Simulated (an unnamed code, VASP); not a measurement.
# The cost of calculations on B9N10

The system is a slab of composition B9N10. A relaxation of the atoms at the r²SCAN level (19 atoms, 2×2×1 k mesh) took 3.9 min in the unnamed code, on 4 threads of an Intel Xeon Platinum 8488C (Sapphire Rapids).

Starting cell: 19 atoms, edges of 7.530, 7.530 and 11.000 Å, angles of 90°, 90° and 120°. Relaxation of the atoms, run with the unnamed code. Further output: fields on a grid. Settings: plane waves to 500 eV with PAW; a 2×2×1 k mesh; spin-polarised. r²SCAN took 3.9 min on 4 threads of an Intel Xeon Platinum 8488C (Sapphire Rapids). Result: gap 2.02 eV, net moment 1.00 μB.

Another structure of this composition, at the start: 19 atoms, edges of 7.530, 7.530 and 13.000 Å, angles of 90°, 90° and 120°. Relaxation of the atoms, run with VASP 6.6.1. Further output: populations. Settings: plane waves to 520 eV with PAW (B, N); a 2×2×1 k mesh; spin-polarised; PBEsol with 1 MPI rank on an AMD EPYC (Zen 5). Result: gap 1.06 eV, net moment 1.00 μB.

The r²SCAN run was launched with `dft run input.yaml --threads 4 --pin off --max-ram 10240MiB --backend cpu --events-out ev --progress --plain --runs-dir out`.

Each time is the wall time of a single run on a shared host, where other jobs can slow it. The unnamed code was a development build of December 2026, and later builds may differ in speed. Gaps lie between the cell's highest filled and lowest empty level on the k mesh. The results hold for the settings shown, and need not be converged.
